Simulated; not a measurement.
Timings for BH3OCl2: r²SCAN and PBE0

BH3OCl2 has 7 atoms, and is taken here as neutral and with spin multiplicity 1. A geometry optimisation at the PBE0-D4/6-31G* level (74 basis functions) finished in 63 s, on 1 thread of an Arm Neoverse V2. Every run below took under five minutes.

Neighbour distances at the start include: B–Cl 1.76 Å, B–O 1.38 Å, Cl–H 1.33 Å, O–H 0.97 Å. No bond of normal length joins BH2OCl and HCl, which come within 2.21 Å. Geometry optimisation, computed with an electronic-structure code. Settings: 6-31G* (74 functions). PBE0-D4 took 63 s on 1 thread of an Arm Neoverse V2. Result: energy −1021.91061 hartree, dipole 2.68 D.

Neighbour distances at the start include: B–Cl 1.77 Å, B–O 1.38 Å, Cl–H 1.33 Å, O–H 0.97 Å. No bond of normal length joins BH2OCl and HCl, which come within 2.21 Å. Geometry optimisation, computed with an electronic-structure code. Settings: def2-SVP (79 functions). r²SCAN-D4 took 58 s on 2 threads of an Arm Neoverse V1. Result: energy −1021.89456 hartree, dipole 2.94 D.

The PBE0-D4/6-31G* run was launched with:
    dft run input.yaml --threads 1 --pin off --max-ram 2048MiB --backend cpu --events-out ev --progress --plain --runs-dir out

Each time is the wall time of a single run on a host shared with other jobs, which makes it rough. The program was a development build of December 2026, and later builds may differ in speed. Unless noted, its times include a search for a lower state from other starts. Results belong to these settings; their convergence is not shown here.
